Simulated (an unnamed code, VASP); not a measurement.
# Timings for PbBrF: PBEsol and r²SCAN

The system is a crystal of composition PbBrF. A relaxation of cell and atoms at the r²SCAN+rVV10 level (6 atoms, 6×6×4 k mesh) finished in 2.9 min in the unnamed code, on 2 threads of an Arm Neoverse V2.

Starting cell: 6 atoms, space group Pmmn, edges of 4.214, 4.657 and 9.022 Å, angles of 90°, 29.51 Å³ per atom. Relaxation of cell and atoms, computed with the unnamed code. Settings: plane waves to 500 eV with PAW; a 6×6×4 k mesh; no spin polarisation. r²SCAN+rVV10 took 2.9 min on 2 threads of an Arm Neoverse V2. Result: relaxed volume 28.25 Å³/atom, gap 3.10 eV.

The cell is the same as at the start above. Single point with forces and stress, run with VASP 6.6.1. Settings: plane waves to 600 eV with PAW (Br, F, Pb_d); a 6×6×2 k mesh; no spin polarisation; PBEsol. Result: gap 2.83 eV, pressure −0.1 GPa, largest force 0.006 eV/Å.

The r²SCAN+rVV10 run was launched with `dft run input.yaml --threads 2 --pin off --max-ram 2211MiB --backend cpu --events-out ev --progress --plain --runs-dir out`.

Each time is the wall time of a single run on a shared host, where other jobs can slow it. The unnamed code was a development build of December 2026, and later builds may differ in speed. Gaps are read on the k mesh, which can miss the band edges. The results hold for the settings shown, and need not be converged.
